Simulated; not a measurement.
# Na31GaF32: results and run times by method

The system is a supercell of composition Na31GaF32 with a charge of +1 per cell. A run at the HSE06 level (64 atoms, 1×1×1 shifted k mesh) finished in 20 s, on one NVIDIA GB200 GPU and 8 threads of an Arm Neoverse V2. Every run below took under a minute.

Cell: 64 atoms, edges of 9.260 Å, angles of 90°, 12.41 Å³ per atom. Single points with forces, populations and analysis of states, run with an electronic-structure code. Settings: a 1×1×1 shifted k mesh; spin-polarised; symmetry off. Hardware for each run: one NVIDIA GB200 GPU and 8 threads of an Arm Neoverse V2.
- r²SCAN (plane waves to 500 eV with PAW): 4.7 s; gap 0.96 eV, largest force 0.058 eV/Å, net moment 1.00 μB
- HSE06 (plane waves to 420 eV with PAW): 20 s; gap 1.80 eV, largest force 0.039 eV/Å, net moment 1.00 μB

No cost ratio is given, since the runs differ in settings.

The HSE06 run was launched with `dft run in.yaml --threads 8 --pin off --max-ram 118750MiB --runs-dir r --events-out ev --progress --plain --backend cuda --devices 0, --max-vram 170GiB`.

Each time is the wall time of a single run on a shared host, where other jobs can slow it. Other jobs may have used the GPU too. The times of the program are those of a development build of December 2026. With spin, its times can include a search for a lower state. Gaps lie between the cell's highest filled and lowest empty level on the k mesh. Results belong to these settings; their convergence is not shown here.
